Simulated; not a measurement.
What PBE and full CI cost for SnH

SnH has 2 atoms, and is taken here as neutral and with spin multiplicity 4, which need not be its ground state. A run at the full CI/def2-TZVPD level (65 basis functions) needed 48 s, on one NVIDIA H100 GPU and 2 threads of an AMD EPYC 7R13 (Zen 3). Every run below took under a minute.

Neighbour distances: Sn–H 1.81 Å. Single points, computed with an electronic-structure code. Settings: core potential.

Method          Basis                      Energy (hartree)  Correlation energy (hartree)  Wall time  Hardware                                            Notes
PBE             def2-TZVPD (65 functions)  −214.77282        –                             0.85 s     1 thread, AMD EPYC 7R13 (Zen 3)                     unrestricted
r²SCAN          def2-TZVPD (65 functions)  −214.86233        –                             1.9 s      1 thread, AMD EPYC 7R13 (Zen 3)                     unrestricted
HF              def2-TZVPD (65 functions)  −213.85637        –                             0.36 s     1 thread, AMD EPYC 7R13 (Zen 3)                     unrestricted
B3LYP           def2-TZVPD (65 functions)  −214.85139        –                             1.0 s      1 thread, AMD EPYC 7R13 (Zen 3)                     unrestricted
PBE0            def2-TZVPD (65 functions)  −214.78482        –                             0.91 s     1 thread, AMD EPYC 7R13 (Zen 3)                     unrestricted
ωB97M-V         def2-TZVPD (65 functions)  −214.72315        –                             3.5 s      1 thread, AMD EPYC 7R13 (Zen 3)                     unrestricted
B2PLYP          def2-TZVPD (65 functions)  −214.49738        –                             1.5 s      1 thread, AMD EPYC 7R13 (Zen 3)                     9 frozen orbitals; unrestricted
RPA@PBE         def2-TZVPD (65 functions)  −213.97459        −0.13609                      1.3 s      1 thread, AMD EPYC 7R13 (Zen 3)                     9 frozen orbitals; unrestricted
SC-NEVPT2(7,6)  def2-SVP (31 functions)    −213.93690        –                             1.4 s      1 thread, Arm Neoverse V2                           restricted open-shell; also forces
CCSD(T)         def2-TZVPD (65 functions)  −213.92580        −0.06943                      1.8 s      1 thread, AMD EPYC 7R13 (Zen 3)                     9 frozen orbitals; unrestricted
CCSDT(Q)        def2-TZVPD (65 functions)  −213.92648        −0.07010                      15 s       1 thread, AMD EPYC 7R13 (Zen 3)                     9 frozen orbitals; unrestricted
CCSDTQ          def2-TZVPD (65 functions)  −213.92506        −0.07387                      14 s       1 × NVIDIA H100 + 2 threads, AMD EPYC 7R13 (Zen 3)  9 frozen orbitals; restricted open-shell
full CI         def2-TZVPD (65 functions)  −213.92498        –                             48 s       1 × NVIDIA H100 + 2 threads, AMD EPYC 7R13 (Zen 3)  9 frozen orbitals; restricted open-shell

No ratio to PBE/def2-TZVPD is drawn for the higher levels, because of different hardware or settings or searches for a lower state. CCSDT(Q)/def2-TZVPD lies 0.68 millihartree below CCSD(T)/def2-TZVPD.

The full CI/def2-TZVPD run was launched with:
    dft run in.yaml --threads 2 --pin off --events-out ev --progress --plain --max-ram 49920MiB --backend cuda --devices 0, --max-vram 37GiB

Each time is the wall time of a single run on a shared host, where other jobs can slow it. Other jobs may have used the GPU too. The times of the program are those of a development build of December 2026. Unless noted, its times include a search for a lower state from other starts. Results belong to these settings; their convergence is not shown here.
